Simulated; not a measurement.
# How long does r²SCAN take for Ca5Ta4O15?

The system is a periodic cell of composition Ca5Ta4O15. A run at the r²SCAN level (24 atoms, 5×5×2 k mesh) took 82 s, on 1 thread of an Arm Neoverse V1.

Cell: 24 atoms, space group P-3m1, edges of 5.633, 5.633 and 11.502 Å, angles of 90°, 90° and 120°, 13.17 Å³ per atom. Single points with forces, stress, populations and field gradients, computed with an electronic-structure code. Settings: a 5×5×2 k mesh; no spin polarisation. Each run used 1 thread of an Arm Neoverse V1.

| Method | Basis | Gap (eV) | Pressure (GPa) | Largest force (eV/Å) | Wall time | Notes |
| --- | --- | --- | --- | --- | --- | --- |
| PBE | PAW, 420 eV | 3.01 | −1.0 | 0.555 | 43 s | also fields on a grid |
| r²SCAN | PAW, 500 eV | 3.40 | −5.4 | 0.867 | 82 s |  |

No ratio is drawn from the two times, since the runs differ in settings. The forces show that the atoms are well away from equilibrium.

The r²SCAN run was launched with `dft run input.yaml --threads 1 --pin off --max-ram 2560MiB --backend cpu --events-out ev --progress --plain --runs-dir out`.

Times are wall-clock times, each measured once on a host shared with other jobs, which makes it rough. The program was a development build of December 2026, and later builds may differ in speed. Gaps are read on the k mesh, which can miss the band edges. Results belong to these settings; their convergence is not shown here.
